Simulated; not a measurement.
# The cost of calculations on NH3TeS

NH3TeS has 6 atoms, and is taken here as neutral and with spin multiplicity 1. A run at the CCSD(T)/def2-TZVPP level (165 basis functions) needed 55 s, on 2 threads of an Arm Neoverse V1. Every run below took under a minute.

Neighbour distances: Te–S 2.37 Å, N–Te 2.00 Å, S–H 1.34 Å, N–H 1.01 Å. Single points, run with an electronic-structure code. Settings: def2-TZVPP (165 functions); core potential. Hardware for each run: 2 threads of an Arm Neoverse V1.
- PBE-D4: 1.9 s; energy −722.58673 hartree
- r²SCAN-D4: 4.3 s; energy −722.86981 hartree
- B3LYP-D4: 2.6 s; energy −722.94001 hartree
- PBE0-D4: 2.7 s; energy −722.63438 hartree, HOMO–LUMO gap 5.17 eV
- ωB97M-V: 8.5 s; energy −722.74609 hartree
- CCSD(T) (10 frozen orbitals): 55 s; energy −721.66003 hartree, correlation energy −0.89014 hartree

On like hardware and at like settings, r²SCAN-D4 took about 2.2 times as long as PBE-D4, ωB97M-V about 4.4 times and CCSD(T) about 28 times.

The CCSD(T) run was launched with `dft run in.yaml --threads 2 --pin off --events-out ev --progress --plain --max-ram 4352MiB`.

Each time is the wall time of a single run on a shared host, where other jobs can slow it. The times of the program are those of a development build of December 2026. Unless noted, its times include a search for a lower state from other starts. The results hold for the settings shown, and need not be converged.
